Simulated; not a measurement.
# The cost of calculations on CoBi3

The system is a crystal of composition CoBi3. A run at the r²SCAN level (4 atoms, 10×10×10 k mesh) finished in 31 s, on 1 thread of an Arm Neoverse V1.

Cell: 4 atoms, space group Fm-3m, edges of 5.311 Å, angles of 60°, 26.48 Å³ per atom. Single points with forces and stress, computed with an electronic-structure code. Settings: a 10×10×10 k mesh; no spin polarisation. Each run used 1 thread of an Arm Neoverse V1.

| Method | Basis | Gap (eV) | Pressure (GPa) | Wall time |
| --- | --- | --- | --- | --- |
| PBE | PAW, 420 eV | none | −1.5 | 10 s |
| r²SCAN | PAW, 500 eV | none | −2.7 | 31 s |

No ratio is drawn from the two times, since the runs differ in settings.

The r²SCAN run was launched with `dft run input.yaml --threads 1 --pin off --max-ram 2560MiB --backend cpu --events-out ev --progress --plain --runs-dir out`.

Times are wall-clock times, each measured once on a host shared with other jobs, which makes it rough. The program was a development build of December 2026, and later builds may differ in speed. The results hold for the settings shown, and need not be converged.
